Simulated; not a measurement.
The cost of calculations on TaSi11HO24

The system is a supercell of composition TaSi11HO24. A run at the HSE06 level (37 atoms, 1×1×1 shifted k mesh) needed 11 s, on one NVIDIA H100 GPU and 4 threads of an AMD EPYC 7R13 (Zen 3).

Cell: 37 atoms, edges of 9.902, 9.902 and 5.443 Å, angles of 90°, 90° and 120°, 12.49 Å³ per atom. Single points with forces, populations and analysis of states, computed with an electronic-structure code. Settings: a 1×1×1 shifted k mesh; no spin polarisation; symmetry off.

Method  Basis        Gap (eV)  Largest force (eV/Å)  Wall time  Hardware
r²SCAN  PAW, 500 eV  4.50      0.301                 14 s       4 threads, AMD EPYC 7R13 (Zen 3)
HSE06   PAW, 420 eV  5.57      0.447                 11 s       1 × NVIDIA H100 + 4 threads, AMD EPYC 7R13 (Zen 3)

No ratio is drawn from the two times, since the runs differ in hardware and settings.

The HSE06 run was launched with:
    dft run in.yaml --threads 4 --pin off --max-ram 42750MiB --runs-dir r --events-out ev --progress --plain --backend cuda --devices 0, --max-vram 37GiB

Each time is the wall time of a single run on a host shared with other jobs, which makes it rough. Other jobs may have used the GPU too. The program was a development build of December 2026, and later builds may differ in speed. Gaps lie between the cell's highest filled and lowest empty level on the k mesh. The 1×1×1 mesh is coarse, and a denser one would cost more. The results hold for the settings shown, and need not be converged.
